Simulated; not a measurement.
# Timings for Cd6Se6: PBE and r²SCAN

Cd6Se6 has 12 atoms, and is taken here as neutral and with spin multiplicity 1. A run at the r²SCAN-D4/def2-SVP level (378 basis functions) finished in 20 s, on 4 threads of an Intel Xeon Platinum 8488C (Sapphire Rapids), building on an earlier run.

Neighbour distances: Cd–Cd 2.83 to 3.51 Å, Cd–Se 2.49 to 2.99 Å, Se–Se 2.32 to 2.55 Å. Single points, run with an electronic-structure code. Settings: def2-SVP (378 functions); no search from other starts; core potential; started from an earlier run. Hardware for each run: 4 threads of an Intel Xeon Platinum 8488C (Sapphire Rapids).
- PBE-D4 (also forces): 8.0 s; energy −15412.21230 hartree, HOMO–LUMO gap 1.19 eV, dipole 8.21 D
- r²SCAN-D4: 20 s; energy −15414.62728 hartree, HOMO–LUMO gap 1.32 eV

No ratio is drawn from the two times, since the runs differ in settings.

The r²SCAN-D4 run was launched with `dft run in.yaml --threads 4 --pin off --events-out ev --progress --plain --max-ram 6963MiB`.

Each time is the wall time of a single run on a host shared with other jobs, which makes it rough. The program was a development build of December 2026, and later builds may differ in speed. Results belong to these settings; their convergence is not shown here.
